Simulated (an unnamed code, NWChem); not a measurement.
# AlH2SClF2: results and run times by method

AlH2SClF2 has 7 atoms, and is taken here as neutral and with spin multiplicity 1. A geometry optimisation at the BHLYP/def2-SVP level (92 basis functions) took 28 s in the unnamed code, on 2 threads of an Arm Neoverse V1.

Neighbour distances at the start include: Al–Cl 2.08 Å, Al–S 2.23 Å, Al–F 1.64 Å, S–H 1.35 Å. No bond of normal length joins AlHSClF and HF, which come within 2.60 Å. Geometry optimisation, run with the unnamed code. Settings: def2-SVP (92 functions). BHLYP took 28 s on 2 threads of an Arm Neoverse V1. Result: energy −1301.34640 hartree, dipole 3.13 D.

Another geometry was used too. Neighbour distances include: Al–Cl 2.08 Å, Al–S 2.16 Å, Al–F 1.64 Å, S–H 1.35 Å. No bond of normal length joins AlHSClF and HF, which come within 3.06 Å. Single point, computed with NWChem 7.3.0. Settings: 3-21G (61 functions), M06-2X-D3(0). Result: energy −1295.07151 hartree, dipole 2.90 D.

The BHLYP/def2-SVP run was launched with `dft run input.yaml --threads 2 --pin off --max-ram 3072MiB --backend cpu --events-out ev --progress --plain --runs-dir out`.

Each time is the wall time of a single run on a shared host, where other jobs can slow it. The unnamed code was a development build of December 2026, and later builds may differ in speed. Unless noted, its times include a search for a lower state from other starts. Results belong to these settings; their convergence is not shown here.
